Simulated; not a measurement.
# InTe3: results and run times by method

The system is a crystal of composition InTe3. A run at the r²SCAN level (8 atoms, 6×6×4 k mesh) finished in 32 s, on 1 thread of an Arm Neoverse V2. Every run below took under a minute.

Cell: 8 atoms, space group P6_3/mcm, edges of 6.074, 6.074 and 7.864 Å, angles of 90°, 90° and 120°, 31.41 Å³ per atom. Single points with forces and stress, computed with an electronic-structure code. Settings: a 6×6×4 k mesh; no spin polarisation. Hardware for each run: 1 thread of an Arm Neoverse V2.

| Method | Basis | Gap (eV) | Pressure (GPa) | Largest force (eV/Å) | Wall time |
| --- | --- | --- | --- | --- | --- |
| PBE | PAW, 420 eV | none | 0.0 | 0.014 | 15 s |
| r²SCAN | PAW, 500 eV | none | −0.8 | 0.123 | 32 s |

No ratio is drawn from the two times, since the runs differ in settings.

The r²SCAN run was launched with `dft run input.yaml --threads 1 --pin off --max-ram 2560MiB --backend cpu --events-out ev --progress --plain --runs-dir out`.

Each time is the wall time of a single run on a shared host, where other jobs can slow it. The program was a development build of December 2026, and later builds may differ in speed. Results belong to these settings; their convergence is not shown here.
